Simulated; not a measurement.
# C42H30O14S7 at 3 levels of theory: results, times and hardware

C42H30O14S7 (SMILES c1sc(-c2sc(-c3sc(-c4sc(-c5sc(-c6sc(-c7scc8c7OCCO8)c7c6OCCO7)c6c5OCCO6)c5c4OCCO5)c4c3OCCO4)c3c2OCCO3)c2c1OCCO2) has 93 atoms, and is taken here as neutral and with spin multiplicity 1. A run at the PBE0-D4/def2-SVP level (1060 basis functions) took 7.5 s, on one NVIDIA H100 GPU and 10 threads of an AMD EPYC 7R13 (Zen 3), building on an earlier run. Every run below took under ten seconds.

Neighbour distances: C–S 1.73 to 1.75 Å, C–O 1.36 to 1.43 Å, C–C 1.38 to 1.52 Å, C–H 1.09 to 1.11 Å. Single points, run with an electronic-structure code. Settings: def2-SVP (1060 functions); no search from other starts; density fitting; started from an earlier run. Each run used one NVIDIA H100 GPU and 10 threads of an AMD EPYC 7R13 (Zen 3).
- PBE-D4: 5.0 s; energy −5451.96596 hartree, HOMO–LUMO gap 1.58 eV
- r²SCAN-D4 (also forces): 7.5 s; energy −5454.48041 hartree, HOMO–LUMO gap 1.71 eV, dipole 5.30 D
- PBE0-D4: 7.5 s; energy −5452.25249 hartree, HOMO–LUMO gap 2.86 eV

No ratio to PBE-D4 is drawn for r²SCAN-D4 or PBE0-D4, because of different settings or a start from an earlier run.

The PBE0-D4 run was launched with `dft run in.yaml --threads 10 --pin off --events-out ev --progress --plain --max-ram 110592MiB --backend cuda --devices 0, --max-vram 75GiB`.

Times are wall-clock times, each measured once on a shared host, where other jobs can slow it. The times of the program are those of a development build of December 2026. The results hold for the settings shown, and need not be converged.
